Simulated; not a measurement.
# Timings for GeSi17N24: PBEsol and HSE06

The system is a supercell of composition GeSi17N24 with a charge of −1 per cell. A relaxation of the atoms at the HSE06 level (42 atoms, 1×1×1 shifted k mesh) finished in 26 s, on one NVIDIA GB200 GPU and 8 threads of an Arm Neoverse V2.

Starting cell: 42 atoms, edges of 7.625, 7.625 and 8.731 Å, angles of 90°, 90° and 120°, 10.47 Å³ per atom. Relaxation of the atoms, computed with an electronic-structure code. Further output: populations and analysis of states. Settings: plane waves to 420 eV with PAW; a 1×1×1 shifted k mesh; spin-polarised; symmetry off. HSE06 took 26 s on one NVIDIA GB200 GPU and 8 threads of an Arm Neoverse V2. Result: gap 1.95 eV, net moment 1.00 μB.

Starting cell: 42 atoms, edges of 7.625, 7.625 and 8.731 Å, angles of 90°, 90° and 120°, 10.47 Å³ per atom. Its atoms' positions may differ from those above. Relaxation of the atoms, run with an electronic-structure code. Further output: populations. Settings: plane waves to 420 eV with PAW; a 1×1×1 shifted k mesh; spin-polarised; symmetry off. PBEsol took 3.9 s on one NVIDIA GB200 GPU and 8 threads of an Arm Neoverse V2. Result: gap 0.31 eV, net moment 1.00 μB.

The HSE06 run was launched with `dft run in.yaml --threads 8 --pin off --max-ram 118750MiB --runs-dir r --events-out ev --progress --plain --backend cuda --devices 0, --max-vram 170GiB`.

Times are wall-clock times, each measured once on a shared host, where other jobs can slow it. Other jobs may have used the GPU too. The program was a development build of December 2026, and later builds may differ in speed. With spin, its times can include a search for a lower state. Gaps lie between the cell's highest filled and lowest empty level on the k mesh. The 1×1×1 mesh is coarse, and a denser one would cost more. Results belong to these settings; their convergence is not shown here.
